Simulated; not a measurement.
# How long does r²SCAN take for SiH2OCl?

SiH2OCl has 5 atoms, and is taken here with a charge of +1 and with spin multiplicity 1. A run at the r²SCAN-D4/def2-SVP level (60 basis functions) finished in 0.44 s, on 2 threads of an Intel Xeon 6975P-C (Granite Rapids). Every run below took under ten seconds.

Neighbour distances: Si–Cl 2.27 Å, Si–O 1.49 Å, Cl–H 1.29 Å, Si–H 1.44 Å. Single points, run with an electronic-structure code. Hardware for each run: 2 threads of an Intel Xeon 6975P-C (Granite Rapids).
- r²SCAN-D4 (def2-SVP, 60 functions; no search from other starts): 0.44 s; energy −825.38843 hartree, HOMO–LUMO gap 5.27 eV
- HF (STO-3G, 25 functions): 0.08 s; energy −814.86553 hartree

No cost ratio is given, since the runs differ in settings.

The r²SCAN-D4/def2-SVP run was launched with `dft run input.yaml --threads 2 --pin off --max-ram 4350MiB --events-out events.jsonl --progress --plain --runs-dir runs`.

Times are wall-clock times, each measured once on a host shared with other jobs, which makes it rough. The times of the program are those of a development build of December 2026. Unless noted, its times include a search for a lower state from other starts. Results belong to these settings; their convergence is not shown here.
